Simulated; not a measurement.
# CH3BClSn: results and run times by method

CH3BClSn has 7 atoms, and is taken here with a charge of +1 and with spin multiplicity 1. A run at the r²SCAN-D4/def2-SVP level (87 basis functions) finished in 4.8 s, on 1 thread of an Intel Xeon at 2.5 GHz (Skylake/Cascade Lake). Every run below took under ten seconds.

Neighbour distances include: Sn–Cl 2.53 Å, Sn–C 2.34 Å, B–Cl 1.80 Å, B–C 1.53 Å. Single points, computed with an electronic-structure code. Each run used 1 thread of an Intel Xeon at 2.5 GHz (Skylake/Cascade Lake).

| Method | Basis | Energy (hartree) | Wall time | Notes |
| --- | --- | --- | --- | --- |
| r²SCAN-D4 | def2-SVP (87 functions) | −738.84047 | 4.8 s | no search from other starts; core potential |
| HF | STO-3G (49 functions) | −6481.26128 | 1.9 s |  |

No cost ratio is given, since the runs differ in settings.

The r²SCAN-D4/def2-SVP run was launched with `dft run input.yaml --threads 1 --pin off --max-ram 2610MiB --events-out events.jsonl --progress --plain --runs-dir runs`.

Each time is the wall time of a single run on a shared host, where other jobs can slow it. The program was a development build of December 2026, and later builds may differ in speed. Unless noted, its times include a search for a lower state from other starts. Results belong to these settings; their convergence is not shown here.
